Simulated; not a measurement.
C6H10O2: results and run times by method

C6H10O2 (SMILES CCC1(C)COC1=O) has 18 atoms, and is taken here as neutral and with spin multiplicity 1. A run at the CCSD(T)/def2-SVP level (162 basis functions) took 78 s, on 4 threads of an Arm Neoverse V1. Every run below took under five minutes.

Neighbour distances: C–O 1.19 to 1.46 Å, C–C 1.53 to 1.55 Å, C–H 1.10 Å. Single points, run with an electronic-structure code. Hardware for each run: 4 threads of an Arm Neoverse V1.

Method   Basis                       Energy (hartree)  Correlation energy (hartree)  Wall time  Notes
MP2      def2-TZVPP (388 functions)  −384.37041        −1.47426                      14 s       8 frozen orbitals
CCSD(T)  def2-SVP (162 functions)    −383.76255        −1.30356                      78 s       8 frozen orbitals

No cost ratio is given, since the runs differ in settings.

Another geometry was used too. Neighbour distances: C–O 1.19 to 1.44 Å, C–C 1.52 to 1.54 Å, C–H 1.09 Å. Single point, run with an electronic-structure code. Settings: def2-SVP (162 functions); no search from other starts. r²SCAN-D4 took 2.6 s on 4 threads of an Arm Neoverse V1. Result: energy −384.59996 hartree.

The CCSD(T)/def2-SVP run was launched with:
    dft run input.yaml --threads 4 --pin off --max-ram 8700MiB --events-out events.jsonl --progress --plain --runs-dir runs

Times are wall-clock times, each measured once on a host shared with other jobs, which makes it rough. The program was a development build of December 2026, and later builds may differ in speed. Unless noted, its times include a search for a lower state from other starts. Results belong to these settings; their convergence is not shown here.
